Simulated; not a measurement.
# AlGeH3F: results and run times by method

AlGeH3F has 6 atoms, and is taken here as neutral and with spin multiplicity 2. A run at the CCSD(T)/def2-SVP level (79 basis functions) finished in 14 s, on 1 thread of an Intel Xeon Platinum 8259CL (Cascade Lake). Every run below took under a minute.

Neighbour distances: Al–Ge 2.70 Å, Al–F 1.66 Å, Ge–H 1.76 Å, Al–H 1.58 to 1.76 Å. Single points, run with an electronic-structure code. Settings: unrestricted. Each one ran with 1 thread of an Intel Xeon Platinum 8259CL (Cascade Lake).

| Method | Basis | Energy (hartree) | Correlation energy (hartree) | Dipole (D) | Wall time | Notes |
| --- | --- | --- | --- | --- | --- | --- |
| PBE0 | def2-TZVPD (164 functions) | −2420.69481 | – | 2.04 | 12 s | also forces |
| MP2 | def2-TZVPP (163 functions) | −2419.13882 | −0.56844 | – | 7.2 s | 15 frozen orbitals |
| CCSD(T) | def2-SVP (79 functions) | −2418.59023 | −0.50123 | – | 14 s | 15 frozen orbitals |

No ratio to PBE0/def2-TZVPD is drawn for MP2/def2-TZVPP or CCSD(T)/def2-SVP, since the runs differ in settings.

Another geometry was used too. Neighbour distances: Al–Ge 2.56 Å, Al–F 1.66 Å, Ge–H 1.87 Å, Al–H 1.53 to 1.71 Å. Single point, computed with an electronic-structure code. Settings: def2-SVP (79 functions); unrestricted; no search from other starts. r²SCAN-D4 took 4.5 s on 1 thread of an Intel Xeon Platinum 8259CL (Cascade Lake). Result: energy −2420.61155 hartree.

The CCSD(T)/def2-SVP run was launched with `dft run input.yaml --threads 1 --pin off --max-ram 2610MiB --events-out events.jsonl --progress --plain --runs-dir runs`.

Times are wall-clock times, each measured once on a host shared with other jobs, which makes it rough. The program was a development build of December 2026, and later builds may differ in speed. Unless noted, its times include a search for a lower state from other starts. The results hold for the settings shown, and need not be converged.
